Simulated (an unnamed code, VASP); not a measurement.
# The cost of calculations on K9Mg8F24

The system is a supercell of composition K9Mg8F24 with a charge of +1 per cell. A run at the HSE06 level (41 atoms, 1×1×1 shifted k mesh) needed 31 s in the unnamed code, on 8 threads of an Intel Xeon 6975P-C (Granite Rapids).

Cell: 41 atoms, edges of 7.983 Å, angles of 90°, 12.41 Å³ per atom. Single point with forces, populations and analysis of states, run with the unnamed code. Settings: plane waves to 420 eV with PAW; a 1×1×1 shifted k mesh; no spin polarisation; symmetry off. HSE06 took 31 s on 8 threads of an Intel Xeon 6975P-C (Granite Rapids). Result: gap 10.54 eV, largest force 0.062 eV/Å.

The cell is the same as above. Single point with forces, stress and fields on a grid, run with VASP 6.6.1. Settings: plane waves to 520 eV with PAW (F, K_sv, Mg); a 1×1×1 shifted k mesh; no spin polarisation; symmetry off; PBEsol. Result: largest force 0.032 eV/Å.

The HSE06 run was launched with `dft run in.yaml --threads 8 --pin off --max-ram 13300MiB --runs-dir r --events-out ev --progress --plain`.

Times are wall-clock times, each measured once on a shared host, where other jobs can slow it. The unnamed code was a development build of December 2026, and later builds may differ in speed. Gaps lie between the cell's highest filled and lowest empty level on the k mesh. The 1×1×1 mesh is coarse, and a denser one would cost more. The results hold for the settings shown, and need not be converged.
